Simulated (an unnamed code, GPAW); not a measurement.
# What r²SCAN cost for CdBr

The system is a crystal of composition CdBr. A run at the r²SCAN level (4 atoms, 4×4×4 k mesh) finished in 13 s in the unnamed code, on 1 thread of an Intel Xeon Platinum 8259CL (Cascade Lake).

Cell: 2 atoms, space group I4/mmm, edges of 4.967 Å, angles of 130.4°, 130.4° and 72.7°, 34.67 Å³ per atom. Single point with forces and stress, run with GPAW 26.7.0. Settings: plane waves to 450 eV with PAW; a 7×7×7 k mesh; no spin polarisation. PBE result: no gap.

Another cell: 4 atoms, space group I4/mmm, edges of 4.647, 4.647 and 6.542 Å, angles of 69.2°, 69.2° and 90°, 30.54 Å³ per atom. Single point with forces, stress and fields on a grid, computed with the unnamed code. Settings: plane waves to 500 eV with PAW; a 4×4×4 k mesh; no spin polarisation. r²SCAN took 13 s on 1 thread of an Intel Xeon Platinum 8259CL (Cascade Lake). Result: gap 2.79 eV, pressure 2.1 GPa, largest force 1.513 eV/Å.

The forces show that the atoms are well away from equilibrium.

The r²SCAN run was launched with `dft run input.yaml --threads 1 --pin off --max-ram 2560MiB --backend cpu --events-out ev --progress --plain --runs-dir out`.

Each time is the wall time of a single run on a host shared with other jobs, which makes it rough. The unnamed code was a development build of December 2026, and later builds may differ in speed. Gaps are read on the k mesh, which can miss the band edges. The results hold for the settings shown, and need not be converged.
